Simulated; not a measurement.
# Timings for Be32HTe32: PBEsol and HSE06

The system is a supercell of composition Be32HTe32 with a charge of −1 per cell. A run at the HSE06 level (65 atoms, 1×1×1 shifted k mesh) took 24 s, on one NVIDIA GB200 GPU and 8 threads of an Arm Neoverse V2.

Cell: 65 atoms, edges of 11.209 Å, angles of 90°, 21.67 Å³ per atom. Single point with forces, populations and analysis of states, run with an electronic-structure code. Settings: plane waves to 420 eV with PAW; a 1×1×1 shifted k mesh; no spin polarisation; symmetry off. HSE06 took 24 s on one NVIDIA GB200 GPU and 8 threads of an Arm Neoverse V2. Result: gap 1.50 eV, largest force 0.097 eV/Å.

Starting cell: 65 atoms, edges of 11.209 Å, angles of 90°, 21.67 Å³ per atom. Its atoms' positions may differ from those above. Relaxation of the atoms, run with an electronic-structure code. Further output: populations. Settings: plane waves to 420 eV with PAW; a 1×1×1 shifted k mesh; no spin polarisation; symmetry off. PBEsol took 7.2 s on one NVIDIA GB200 GPU and 8 threads of an Arm Neoverse V2. Result: gap 2.31 eV.

The HSE06 run was launched with `dft run in.yaml --threads 8 --pin off --max-ram 118750MiB --runs-dir r --events-out ev --progress --plain --backend cuda --devices 0, --max-vram 170GiB`.

Each time is the wall time of a single run on a shared host, where other jobs can slow it. Other jobs may have used the GPU too. The program was a development build of December 2026, and later builds may differ in speed. Gaps lie between the cell's highest filled and lowest empty level on the k mesh. The results hold for the settings shown, and need not be converged.
